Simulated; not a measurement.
# What LDA and r²SCAN cost for MgCl2

The system is a crystal of composition MgCl2. A relaxation of cell and atoms at the r²SCAN level (6 atoms, 4×4×6 k mesh) needed 2.3 min, on 1 thread of an Arm Neoverse V1. Every run below took under five minutes.

Starting cell: 6 atoms, space group Pnnm, edges of 5.863, 6.087 and 3.895 Å, angles of 90°, 23.17 Å³ per atom. Relaxation of cell and atoms, computed with an electronic-structure code. Settings: plane waves to 500 eV with PAW; a 4×4×6 k mesh; no spin polarisation. r²SCAN took 2.3 min on 1 thread of an Arm Neoverse V1. Result: relaxed volume 21.69 Å³/atom, gap 5.72 eV.

Starting cell: 6 atoms, space group Pnnm, edges of 5.650, 5.916 and 3.796 Å, angles of 90°, 21.15 Å³ per atom. Relaxation of cell and atoms, computed with an electronic-structure code. Settings: plane waves to 420 eV with PAW; a 4×4×6 k mesh; no spin polarisation. LDA took 36 s on 1 thread of an Arm Neoverse V1. Result: relaxed volume 20.28 Å³/atom, gap 4.93 eV.

The r²SCAN run was launched with `dft run input.yaml --threads 1 --pin off --max-ram 2560MiB --backend cpu --events-out ev --progress --plain --runs-dir out`.

Times are wall-clock times, each measured once on a host shared with other jobs, which makes it rough. The program was a development build of December 2026, and later builds may differ in speed. Gaps are read on the k mesh, which can miss the band edges. The results hold for the settings shown, and need not be converged.
